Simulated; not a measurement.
# Pd6Ag at 7 levels of theory: results, times and hardware

Pd6Ag has 7 atoms, and is taken here with a charge of −1 and with spin multiplicity 1. A run at the MP2/def2-TZVPD level (280 basis functions) took 28 s, on 4 threads of an Arm Neoverse V2, building on an earlier run.

Neighbour distances: Pd–Ag 2.65 to 2.80 Å, Pd–Pd 2.52 to 2.79 Å. Single points, run with an electronic-structure code. Settings: def2-TZVPD (280 functions); no search from other starts; core potential; started from an earlier run. Hardware for each run: 4 threads of an Arm Neoverse V2.

| Method | Energy (hartree) | Correlation energy (hartree) | HOMO–LUMO gap (eV) | Wall time | Notes |
| --- | --- | --- | --- | --- | --- |
| BLYP-D4 | −914.55009 | – | – | 13 s |  |
| PBE-D4 | −914.87733 | – | – | 13 s | also forces |
| r²SCAN-D4 | −915.01328 | – | – | 26 s |  |
| HF | −908.28224 | – | 5.28 | 95 s |  |
| PBE0-D4 | −914.57011 | – | 1.30 | 99 s |  |
| PBE-QIDH | −913.65042 | – | – | 42 s | no frozen orbitals |
| MP2 | −911.90745 | −3.62521 | – | 28 s | no frozen orbitals |

No ratio to PBE-D4 is drawn for the higher levels, since the runs differ in settings.

The MP2 run was launched with `dft run in.yaml --threads 4 --pin off --events-out ev --progress --plain --max-ram 4787MiB`.

Times are wall-clock times, each measured once on a host shared with other jobs, which makes it rough. The program was a development build of December 2026, and later builds may differ in speed. The results hold for the settings shown, and need not be converged.
